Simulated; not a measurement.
# How long does CCSD(T) take for C4H4N2OS2?

C4H4N2OS2 (SMILES O=CC(S)c1ncns1) has 13 atoms, and is taken here as neutral and with spin multiplicity 1. A run at the CCSD(T)/def2-SVP level (154 basis functions) finished in 3.1 min, on 2 threads of an Intel Xeon at 2.5 GHz (Skylake/Cascade Lake).

Neighbour distances include: N–S 1.66 Å, C–S 1.72 to 1.83 Å, C–O 1.20 Å, C–N 1.31 to 1.36 Å. Single points, computed with an electronic-structure code. Hardware for each run: 2 threads of an Intel Xeon at 2.5 GHz (Skylake/Cascade Lake).
- MP2 (def2-TZVPP, 357 functions; 17 frozen orbitals): 68 s; energy −1134.34808 hartree, correlation energy −1.60491 hartree
- CCSD(T) (def2-SVP, 154 functions; 17 frozen orbitals): 3.1 min; energy −1133.45469 hartree, correlation energy −1.38881 hartree

No cost ratio is given, since the runs differ in settings.

Another geometry was used too. Neighbour distances include: N–S 1.63 Å, C–S 1.75 to 1.85 Å, C–O 1.19 Å, C–N 1.30 to 1.34 Å. Single point, computed with an electronic-structure code. Settings: def2-SVP (154 functions); no search from other starts. r²SCAN-D4 took 6.9 s on 2 threads of an Intel Xeon at 2.5 GHz (Skylake/Cascade Lake). Result: energy −1135.18088 hartree, HOMO–LUMO gap 3.46 eV.

The CCSD(T)/def2-SVP run was launched with `dft run input.yaml --threads 2 --pin off --max-ram 5220MiB --events-out events.jsonl --progress --plain --runs-dir runs`.

Each time is the wall time of a single run on a host shared with other jobs, which makes it rough. The program was a development build of December 2026, and later builds may differ in speed. Unless noted, its times include a search for a lower state from other starts. Results belong to these settings; their convergence is not shown here.
